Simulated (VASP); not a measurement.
# Timings for Mg7FeS8: PBEsol and PBE0

The system is a supercell of composition Mg7FeS8. A run at the PBE0 level (16 atoms, 2×2×2 shifted k mesh) took 33 min in VASP, with 1 MPI rank on an Intel Xeon Platinum 8259CL (Cascade Lake).

Cell: 16 atoms, edges of 7.328 Å, angles of 60°, 17.39 Å³ per atom. Single points with forces and stress, computed with VASP 6.6.1. Settings: plane waves to 400 eV with PAW (Fe, Mg, S); a 2×2×2 shifted k mesh; no spin polarisation; symmetry off. Each run used 1 MPI rank on an Intel Xeon Platinum 8259CL (Cascade Lake).
- PBEsol: 1.8 min; gap 0.30 eV, pressure −3.7 GPa, largest force 1.050 eV/Å
- PBE0 (PRECFOCK = Fast): 33 min; gap 4.05 eV, pressure −2.5 GPa, largest force 0.854 eV/Å

No ratio is drawn from the two times, because of possibly different loads on the hosts. The gap is 3.75 eV wider with PBE0 than with PBEsol. The forces show that the atoms are well away from equilibrium. The time of PBE0 includes a first step with PBE, which took 2.5 min.

Each step of the PBE0 run was launched with `mpirun -np 1 vasp_std > vasp.out`.

Times are wall-clock times, each measured once on a host shared with other jobs, which makes it rough. Gaps lie between the cell's highest filled and lowest empty level on the k mesh. Results belong to these settings; their convergence is not shown here.
